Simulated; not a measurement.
# YN3H6: results and run times by method

YN3H6 has 10 atoms, and is taken here as neutral and with spin multiplicity 3, which need not be its ground state. A run at the CCSD(T)/def2-SVP level (103 basis functions) finished in 59 s, on 2 threads of an Arm Neoverse V1. Every run below took under five minutes.

Neighbour distances: Y–N 2.15 Å, N–H 1.02 Å. Single points, run with an electronic-structure code. Settings: def2-TZVP (169 functions); unrestricted; no search from other starts; core potential. Each one ran with 4 threads of an Arm Neoverse V1.
- PBE-D4 (started from an earlier run): 2.8 s; energy −206.06114 hartree
- r²SCAN-D4 (started from an earlier run): 6.0 s; energy −206.17165 hartree
- PBE0-D4: 3.9 s; energy −206.03107 hartree

No ratio to PBE-D4 is drawn for r²SCAN-D4 or PBE0-D4, because of different settings or a start from an earlier run.

Another geometry was used too. Neighbour distances: Y–N 2.12 to 2.25 Å, N–H 1.02 to 1.03 Å. Single points, computed with an electronic-structure code. Settings: unrestricted; core potential. Each run used 2 threads of an Arm Neoverse V1.
- MP2 (def2-TZVPP, 233 functions; 3 frozen orbitals): 26 s; energy −205.70552 hartree, correlation energy −0.89201 hartree
- CCSD(T) (def2-SVP, 103 functions; 3 frozen orbitals): 59 s; energy −205.34885 hartree, correlation energy −0.75289 hartree

No ratio is drawn from the two times, since the runs differ in settings.

The CCSD(T)/def2-SVP run was launched with `dft run input.yaml --threads 2 --pin off --max-ram 5220MiB --events-out events.jsonl --progress --plain --runs-dir runs`.

Each time is the wall time of a single run on a host shared with other jobs, which makes it rough. The times of the program are those of a development build of December 2026. Unless noted, its times include a search for a lower state from other starts. The results hold for the settings shown, and need not be converged.
